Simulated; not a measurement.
# What PBE and r²SCAN cost for Mo36

The system is a slab of composition Mo36. A run at the r²SCAN level (36 atoms, 4×4×1 k mesh) took 8.8 s, on one NVIDIA H100 GPU and 2 threads of an AMD EPYC 7R13 (Zen 3). Every run below took under ten seconds.

Cell: 36 atoms, edges of 9.450, 8.184 and 23.182 Å, angles of 90°, 90° and 54.7°. Single points with forces, run with an electronic-structure code. Settings: a 4×4×1 k mesh; no spin polarisation. Each one ran with one NVIDIA H100 GPU and 2 threads of an AMD EPYC 7R13 (Zen 3).

| Method | Basis | Gap (eV) | Largest force (eV/Å) | Wall time |
| --- | --- | --- | --- | --- |
| PBE | PAW, 420 eV | none | 0.752 | 4.4 s |
| revPBE-D3(BJ) | PAW, 420 eV | none | 0.723 | 5.5 s |
| r²SCAN | PAW, 500 eV | none | 0.786 | 8.8 s |

No ratio to PBE is drawn for r²SCAN, since the runs differ in settings. The forces show that the atoms are well away from equilibrium.

Each time is the wall time of a single run on a shared host, where other jobs can slow it. Other jobs may have used the GPU too. The times of the program are those of a development build of December 2026. Results belong to these settings; their convergence is not shown here.
